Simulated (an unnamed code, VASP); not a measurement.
# How long does r²SCAN take for SbAsSe4?

The system is a crystal of composition SbAsSe4. A relaxation of cell and atoms at the r²SCAN+rVV10 level (6 atoms, 4×4×6 k mesh) needed 50 min in VASP, with 1 MPI rank on an AMD EPYC (Zen 5).

Starting cell: 6 atoms, space group Cmmm, edges of 6.032, 6.032 and 4.293 Å, angles of 90°, 90° and 89.2°, 26.03 Å³ per atom. Relaxation of cell and atoms, run with VASP 6.6.1. Settings: plane waves to 550 eV with PAW (As, Sb, Se); a 4×4×6 k mesh; no spin polarisation. r²SCAN+rVV10 took 50 min with 1 MPI rank on an AMD EPYC (Zen 5). Result: relaxed volume 26.23 Å³/atom, no gap.

The time of r²SCAN+rVV10 includes a first relaxation with PBE, which took 12 min.

Starting cell: 6 atoms, space group P1, edges of 5.926, 6.002 and 4.299 Å, angles of 90.8°, 89.8° and 90.5°, 25.48 Å³ per atom. Relaxation of cell and atoms, run with the unnamed code. Further output: fields on a grid. Settings: plane waves to 420 eV with PAW; a 4×4×4 k mesh; no spin polarisation; PBEsol. Result: relaxed volume 23.26 Å³/atom, no gap.

Each step of the r²SCAN+rVV10 run was launched with `mpirun -np 1 vasp_std > vasp.out`.

Times are wall-clock times, each measured once on a host shared with other jobs, which makes it rough. The unnamed code was a development build of December 2026. Results belong to these settings; their convergence is not shown here.
